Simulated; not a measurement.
# The cost of calculations on ZrSiN5H13

ZrSiN5H13 has 20 atoms, and is taken here as neutral and with spin multiplicity 1. A run at the CCSD(T)/def2-TZVPP level needed 20 s, on one NVIDIA H100 GPU and 4 threads of an AMD EPYC 7R13 (Zen 3). Every run below took under a minute.

Neighbour distances include: Zr–Si 3.56 Å, Zr–N 2.06 to 2.52 Å, Si–N 1.78 Å, Si–H 1.49 to 1.50 Å. Single points, run with an electronic-structure code. Settings: def2-TZVPP; core potential. Each one ran with one NVIDIA H100 GPU and 4 threads of an AMD EPYC 7R13 (Zen 3).

| Method | Energy (hartree) | Dipole (D) | Wall time | Notes |
| --- | --- | --- | --- | --- |
| PBE-D4 | −617.98978 | 1.65 | 2.1 s | also forces |
| r²SCAN-D4 | −618.30598 | 1.76 | 2.5 s | also forces |
| B3LYP-D4 | −618.54003 | 1.85 | 2.2 s | also forces |
| PBE0-D4 | −618.00725 | 1.84 | 2.1 s | also forces |
| ωB97M-V | −618.22779 | 1.95 | 3.2 s | also forces |
| PBE-QIDH | −617.81889 | – | 3.0 s |  |
| MP2 | −617.20248 | – | 1.9 s |  |
| CCSD(T) | −617.32209 | – | 20 s |  |

No ratio to PBE-D4 is drawn for the higher levels, because of different settings or a GPU on a shared host.

Each time is the wall time of a single run on a host shared with other jobs, which makes it rough. Other jobs may have used the GPU too. The times of the program are those of a development build of December 2026. Unless noted, its times include a search for a lower state from other starts. Results belong to these settings; their convergence is not shown here.
